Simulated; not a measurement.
# CH2AlBrTe: results and run times by method

CH2AlBrTe (SMILES [Br][AlH][CH]=[Te]) has 6 atoms, and is taken here as neutral and with spin multiplicity 1. A run at the r²SCAN-D4/def2-SVP level (100 basis functions) took 4.2 s, on 1 thread of an Arm Neoverse V1. Every run below took under ten seconds.

Neighbour distances include: C–Te 2.00 Å, Al–Br 2.25 Å, Al–C 1.95 Å, Al–H 1.53 Å. Single points, run with an electronic-structure code. Each one ran with 1 thread of an Arm Neoverse V1.
- r²SCAN-D4 (def2-SVP, 100 functions; no search from other starts; core potential): 4.2 s; energy −3123.55596 hartree
- HF (STO-3G, 61 functions): 1.4 s; energy −9369.39851 hartree

No ratio is drawn from the two times, since the runs differ in settings.

The r²SCAN-D4/def2-SVP run was launched with `dft run input.yaml --threads 1 --pin off --max-ram 2610MiB --events-out events.jsonl --progress --plain --runs-dir runs`.

Each time is the wall time of a single run on a shared host, where other jobs can slow it. The program was a development build of December 2026, and later builds may differ in speed. Unless noted, its times include a search for a lower state from other starts. The results hold for the settings shown, and need not be converged.
